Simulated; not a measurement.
# What PBE and CCSD(T) cost for WHO

WHO has 3 atoms, and is taken here with a charge of +1 and with spin multiplicity 7, which need not be its ground state. A run at the CCSD(T)/def2-QZVPP level (168 basis functions) took 8.5 s, on one NVIDIA H100 GPU and 2 threads of an AMD EPYC 7R13 (Zen 3).

Neighbour distances: W–O 1.92 Å, O–H 0.96 Å. Single points, run with an electronic-structure code. Settings: unrestricted; core potential.

| Method | Basis | Energy (hartree) | Correlation energy (hartree) | Wall time | Hardware | Notes |
| --- | --- | --- | --- | --- | --- | --- |
| PBE | def2-SVP (51 functions) | −142.28604 | – | 4.0 s | 1 thread, Arm Neoverse V2 |  |
| r²SCAN | def2-SVP (51 functions) | −142.34855 | – | 5.5 s | 1 thread, Arm Neoverse V2 | also forces |
| HF | def2-SVP (51 functions) | −141.42882 | – | 0.66 s | 1 thread, Arm Neoverse V2 |  |
| B3LYP | def2-SVP (51 functions) | −142.35358 | – | 2.7 s | 1 thread, Arm Neoverse V2 |  |
| r²SCAN0 | def2-SVP (51 functions) | −142.29470 | – | 6.5 s | 1 thread, Arm Neoverse V2 |  |
| ωB97X-V | def2-SVP (51 functions) | −142.25628 | – | 14 s | 1 thread, Arm Neoverse V2 |  |
| B2PLYP | def2-SVP (51 functions) | −142.06892 | – | 3.0 s | 1 thread, Arm Neoverse V2 | 5 frozen orbitals |
| MP2 | def2-SVP (51 functions) | −141.74396 | −0.31514 | 0.75 s | 1 thread, Arm Neoverse V2 | 1 frozen orbital |
| RPA@PBE | def2-SVP (51 functions) | −141.76997 | −0.36149 | 7.0 s | 1 thread, Arm Neoverse V2 | 5 frozen orbitals |
| CCSD(T) | def2-SVP (51 functions) | −141.64849 | −0.21967 | 13 s | 1 thread, Arm Neoverse V2 | 5 frozen orbitals; also forces |
| CCSD(T) | def2-QZVPP (168 functions) | −141.85355 | −0.31217 | 8.5 s | 1 × NVIDIA H100 + 2 threads, AMD EPYC 7R13 (Zen 3) | 5 frozen orbitals |
| CCSDT(Q) | def2-SVP (51 functions) | −141.64919 | −0.22037 | 57 s | 1 thread, Arm Neoverse V2 | 5 frozen orbitals |

No ratio to PBE/def2-SVP is drawn for the higher levels, because of different hardware or settings or searches for a lower state. CCSDT(Q)/def2-SVP lies 0.70 millihartree below CCSD(T)/def2-SVP.

The CCSD(T)/def2-QZVPP run was launched with `dft run in.yaml --threads 2 --pin off --events-out ev --progress --plain --max-ram 16896MiB --backend cuda --devices 0, --max-vram 18GiB`.

Each time is the wall time of a single run on a shared host, where other jobs can slow it. Other jobs may have used the GPU too. The times of the program are those of a development build of December 2026. Unless noted, its times include a search for a lower state from other starts. Results belong to these settings; their convergence is not shown here.
